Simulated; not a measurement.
C6H6NO: results and run times by method

C6H6NO (SMILES N#[O+].c1ccccc1) has 14 atoms, and is taken here with a charge of +1 and with spin multiplicity 1. A geometry optimisation at the PBE0-D4/def2-TZVP level (284 basis functions) took 87 s, on 4 threads of an Arm Neoverse N1.

Neighbour distances at the start: N–O 1.11 Å, C–C 1.41 Å, C–H 1.10 Å. No bond of normal length joins NO and C6H6, which come within 2.68 Å. Geometry optimisations, computed with an electronic-structure code.

Method   Basis                      Energy (hartree)  Wall time  Hardware
LDA      def2-SVP (142 functions)   −358.46802        11 s       4 threads, Intel Xeon at 2.7 GHz
HF       6-31G* (132 functions)     −359.63790        16 s       4 threads, Intel Xeon at 2.7 GHz
PBE0-D4  def2-TZVP (284 functions)  −361.56570        87 s       4 threads, Arm Neoverse N1

No ratio to LDA/def2-SVP is drawn for PBE0-D4/def2-TZVP, since the runs differ in hardware and settings.

The PBE0-D4/def2-TZVP run was launched with:
    dft run input.yaml --threads 4 --pin off --max-ram 10240MiB --backend cpu --events-out ev --progress --plain --runs-dir out

Times are wall-clock times, each measured once on a shared host, where other jobs can slow it. The times of the program are those of a development build of December 2026. Unless noted, its times include a search for a lower state from other starts. Results belong to these settings; their convergence is not shown here.
